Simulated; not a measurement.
# How long does HSE06 take for GaN2H5?

GaN2H5 (SMILES [NH2][GaH][NH2]) has 8 atoms, and is taken here as neutral and with spin multiplicity 3, which need not be its ground state. A run at the HSE06/def2-mTZVPP level (109 basis functions) finished in 4.8 s, on 2 threads of an AMD EPYC 7R13 (Zen 3). Every run below took under five minutes.

Neighbour distances: Ga–N 1.82 Å, Ga–H 1.55 Å, N–H 1.00 Å. Single points with forces, computed with an electronic-structure code. Each one ran with 2 threads of an AMD EPYC 7R13 (Zen 3).
- B97M-V (aug-cc-pVTZ, 266 functions; restricted open-shell): 69 s; energy −2036.92620 hartree, dipole 1.08 D
- HSE06 (def2-mTZVPP, 109 functions; unrestricted): 4.8 s; energy −2036.86444 hartree, dipole 4.16 D

No cost ratio is given, since the runs differ in settings.

The HSE06/def2-mTZVPP run was launched with `dft run in.yaml --threads 2 --pin off --events-out ev --progress --plain --max-ram 22528MiB --backend cpu`.

Each time is the wall time of a single run on a shared host, where other jobs can slow it. The program was a development build of December 2026, and later builds may differ in speed. Unless noted, its times include a search for a lower state from other starts. The results hold for the settings shown, and need not be converged.
